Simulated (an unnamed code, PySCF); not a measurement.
# C4H5BF2 at 4 levels of theory: results, times and hardware

C4H5BF2 (SMILES FB(F)C12CC1C2) has 12 atoms, and is taken here as neutral and with spin multiplicity 1. A run at the CCSD(T)/def2-SVP level (123 basis functions) finished in 24 s in the unnamed code, on 2 threads of an Intel Xeon at 2.7 GHz.

Neighbour distances: B–F 1.33 Å, C–C 1.49 to 1.52 Å, B–C 1.53 Å, C–H 1.09 to 1.10 Å. Single points, computed with the unnamed code. Each run used 2 threads of an Intel Xeon at 2.7 GHz.
- MP2 (def2-TZVPP, 287 functions; 7 frozen orbitals): 9.9 s; energy −379.40392 hartree, correlation energy −1.24227 hartree
- CCSD(T) (def2-SVP, 123 functions; 7 frozen orbitals): 24 s; energy −378.77206 hartree, correlation energy −1.05496 hartree

No cost ratio is given, since the runs differ in settings.

Another geometry was used too. Neighbour distances: B–F 1.31 Å, C–C 1.44 to 1.62 Å, B–C 1.53 Å, C–H 1.03 to 1.22 Å. TDDFT calculation with polarisability, run with PySCF 2.14.0 (with in-house routines). Settings: def2-SVPD (186 functions); density fitting; PBE0 (5 singlets and 2 triplets). Result: lowest singlet excitation 6.15 eV, HOMO–LUMO gap 7.02 eV.

Another geometry was used too. Neighbour distances: B–F 1.32 to 1.33 Å, C–C 1.48 to 1.52 Å, B–C 1.51 Å, C–H 1.07 to 1.08 Å. Single point, computed with the unnamed code. Settings: def2-SVP (123 functions); no search from other starts. r²SCAN-D4 took 1.8 s on 2 threads of an Intel Xeon at 2.7 GHz. Result: energy −379.55356 hartree.

The CCSD(T)/def2-SVP run was launched with `dft run input.yaml --threads 2 --pin off --max-ram 4350MiB --events-out events.jsonl --progress --plain --runs-dir runs`.

Times are wall-clock times, each measured once on a host shared with other jobs, which makes it rough. The times of the unnamed code are those of a development build of December 2026. Unless noted, its times include a search for a lower state from other starts. The results hold for the settings shown, and need not be converged.
